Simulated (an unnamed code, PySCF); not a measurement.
# C4H11PSi: results and run times by method

C4H11PSi (SMILES C[SiH2]P1CC1C) has 17 atoms, and is taken here as neutral and with spin multiplicity 1. A run at the CCSD(T)/def2-SVP level (147 basis functions) took 21 s in the unnamed code, on 4 threads of an Arm Neoverse V1.

Neighbour distances include: Si–P 2.27 Å, C–P 1.88 Å, Si–C 1.88 Å, C–C 1.49 to 1.51 Å. NMR calculations, run with PySCF 2.14.0 (with in-house routines). Settings: pcSseg-1 (171 functions); density fitting. Each run used 1 thread of an Intel Xeon 6975P-C (Granite Rapids).
- PBE: mean C shielding 161.5 ppm, mean H shielding 29.61 ppm, HOMO–LUMO gap 4.99 eV
- PBE0 (continuum solvent, chloroform): mean C shielding 167.5 ppm, mean H shielding 29.66 ppm, HOMO–LUMO gap 7.00 eV

Another geometry was used too. Neighbour distances include: Si–P 2.27 Å, C–P 1.88 to 1.89 Å, Si–C 1.88 Å, C–C 1.49 to 1.51 Å. Single points, run with the unnamed code. Hardware for each run: 4 threads of an Arm Neoverse V1.
- MP2 (def2-TZVPP, 362 functions; 14 frozen orbitals): 9.6 s; energy −788.58974 hartree, correlation energy −0.97843 hartree
- CCSD(T) (def2-SVP, 147 functions; 14 frozen orbitals): 21 s; energy −788.12212 hartree, correlation energy −0.90254 hartree

No cost ratio is given, since the runs differ in settings.

Another geometry was used too. Neighbour distances include: Si–P 2.25 Å, C–P 1.85 to 1.86 Å, Si–C 1.90 Å, C–C 1.50 to 1.51 Å. Single point, computed with the unnamed code. Settings: def2-SVP (147 functions); no search from other starts. r²SCAN-D4 took 2.0 s on 4 threads of an Arm Neoverse V1. Result: energy −789.41874 hartree.

The CCSD(T)/def2-SVP run was launched with `dft run input.yaml --threads 4 --pin off --max-ram 7830MiB --events-out events.jsonl --progress --plain --runs-dir runs`.

Times are wall-clock times, each measured once on a shared host, where other jobs can slow it. The unnamed code was a development build of December 2026, and later builds may differ in speed. Unless noted, its times include a search for a lower state from other starts. The results hold for the settings shown, and need not be converged.
